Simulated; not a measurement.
# How long does PBE0 take for CH2GeO?

CH2GeO (SMILES O=[CH][GeH]) has 5 atoms, and is taken here as neutral and with spin multiplicity 1. A run at the PBE0/def2-TZVPD level (149 basis functions) needed 3.6 s, on 2 threads of an Arm Neoverse N1. Every run below took under ten seconds.

Neighbour distances: Ge–C 2.04 Å, C–O 1.21 Å, Ge–H 1.62 Å, C–H 1.12 Å. Single points, computed with an electronic-structure code. Each one ran with 2 threads of an Intel Xeon at 2.5 GHz (Skylake/Cascade Lake).
- r²SCAN-D4 (def2-SVP, 70 functions; no search from other starts): 2.5 s; energy −2191.04201 hartree
- HF (STO-3G, 30 functions): 0.63 s; energy −2164.04767 hartree

No ratio is drawn from the two times, since the runs differ in settings.

Another geometry was used too. Neighbour distances: Ge–C 2.03 Å, C–O 1.25 Å, Ge–H 1.64 Å, C–H 1.15 Å. Single point, run with an electronic-structure code. Settings: def2-TZVPD (149 functions). PBE0 took 3.6 s on 2 threads of an Arm Neoverse N1. Result: energy −2191.10182 hartree.

The PBE0/def2-TZVPD run was launched with `dft run input.yaml --threads 2 --pin off --max-ram 4350MiB --events-out events.jsonl --progress --plain --runs-dir runs`.

Each time is the wall time of a single run on a shared host, where other jobs can slow it. The times of the program are those of a development build of December 2026. Unless noted, its times include a search for a lower state from other starts. Results belong to these settings; their convergence is not shown here.
